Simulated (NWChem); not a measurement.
# CH5BFP: results and run times by method

CH5BFP (SMILES CB(F)P) has 9 atoms, and is taken here as neutral and with spin multiplicity 1. A run at the MP2/6-31G* level (70 basis functions) needed 48 s in NWChem, on 1 thread of an Intel Xeon Platinum 8488C (Sapphire Rapids).

Neighbour distances include: B–P 1.91 Å, B–F 1.32 Å, B–C 1.58 Å, P–H 1.38 Å. Single points with forces, run with NWChem 7.3.0. Hardware for each run: 1 thread of an Intel Xeon Platinum 8488C (Sapphire Rapids).
- HF (3-21G, 50 functions): 4.2 s; energy −503.06561 hartree, HOMO–LUMO gap 13.47 eV, dipole 1.89 D
- B3LYP (6-31G*, 74 functions; Cartesian functions): 48 s; energy −507.21944 hartree, dipole 1.44 D
- MP2 (6-31G*, 70 functions; 8 frozen orbitals): 48 s; energy −506.15334 hartree, correlation energy −0.47452 hartree

No ratio to HF/3-21G is drawn for B3LYP/6-31G* or MP2/6-31G*, since the runs differ in settings.

The MP2/6-31G* run was launched with `nwchem ch5bfp.nw > ch5bfp.out`.

Each time is the wall time of a single run on a shared host, where other jobs can slow it. The results hold for the settings shown, and need not be converged.
